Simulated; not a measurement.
# Timings for CH3BClF: PBE, CCSD(T) and more

CH3BClF has 7 atoms, and is taken here with a charge of +1 and with spin multiplicity 2. A run at the CCSD(T)/def2-TZVPP level (177 basis functions) finished in 12 min, on 2 threads of an Arm Neoverse V1.

Neighbour distances include: B–Cl 1.73 Å, C–F 1.38 Å, B–C 1.56 Å, C–H 1.10 Å. Single points, run with an electronic-structure code. Settings: unrestricted. Each one ran with 2 threads of an Arm Neoverse V1.

| Method | Basis | Energy (hartree) | Correlation energy (hartree) | Wall time | Notes |
| --- | --- | --- | --- | --- | --- |
| PBE-D4 | def2-TZVPP (177 functions) | −624.14298 | – | 6.5 s |  |
| r²SCAN-D4 | def2-TZVPP (177 functions) | −624.39940 | – | 9.5 s |  |
| B3LYP-D4 | def2-TZVPP (177 functions) | −624.53286 | – | 5.5 s |  |
| PBE0-D4 | def2-TZVPP (177 functions) | −624.17458 | – | 5.5 s |  |
| ωB97M-V | def2-TZVPP (177 functions) | −624.41285 | – | 20 s |  |
| B2PLYP | def2-TZVPP (177 functions) | −624.25064 | – | 13 s | 8 frozen orbitals |
| MP2 | def2-QZVPP (331 functions) | −623.69469 | −0.72404 | 55 s | 8 frozen orbitals |
| CCSD(T) | def2-TZVPP (177 functions) | −623.69485 | −0.74436 | 12 min | 8 frozen orbitals |

No ratio to PBE-D4/def2-TZVPP is drawn for the higher levels, because of different settings or searches for a lower state. The T1 diagnostic reaches 0.049, so coupled cluster is less dependable here than usual.

The CCSD(T)/def2-TZVPP run was launched with `dft run in.yaml --threads 2 --pin off --events-out ev --progress --plain --max-ram 4352MiB`.

Times are wall-clock times, each measured once on a shared host, where other jobs can slow it. The times of the program are those of a development build of December 2026. Unless noted, its times include a search for a lower state from other starts. Results belong to these settings; their convergence is not shown here.
